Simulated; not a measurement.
# CH4Ge2Si: results and run times by method

CH4Ge2Si has 8 atoms, and is taken here as neutral and with spin multiplicity 1. A run at the r²SCAN-D4/def2-SVP level (116 basis functions) needed 2.4 s, on 2 threads of an Intel Xeon Platinum 8259CL (Cascade Lake). Every run below took under ten seconds.

Neighbour distances: Ge–C 1.78 Å, Si–C 1.75 Å, Ge–H 1.62 to 1.64 Å, Si–H 1.48 to 1.50 Å. No bond of normal length joins CH2GeSi and GeH2, which come within 2.52 Å. Single points, run with an electronic-structure code. Hardware for each run: 2 threads of an Intel Xeon Platinum 8259CL (Cascade Lake).
- r²SCAN-D4 (def2-SVP, 116 functions; no search from other starts): 2.4 s; energy −4483.13538 hartree, HOMO–LUMO gap 1.47 eV
- HF (STO-3G, 54 functions): 0.89 s; energy −4428.52522 hartree

No ratio is drawn from the two times, since the runs differ in settings.

The r²SCAN-D4/def2-SVP run was launched with `dft run input.yaml --threads 2 --pin off --max-ram 4350MiB --events-out events.jsonl --progress --plain --runs-dir runs`.

Each time is the wall time of a single run on a shared host, where other jobs can slow it. The program was a development build of December 2026, and later builds may differ in speed. Unless noted, its times include a search for a lower state from other starts. Results belong to these settings; their convergence is not shown here.
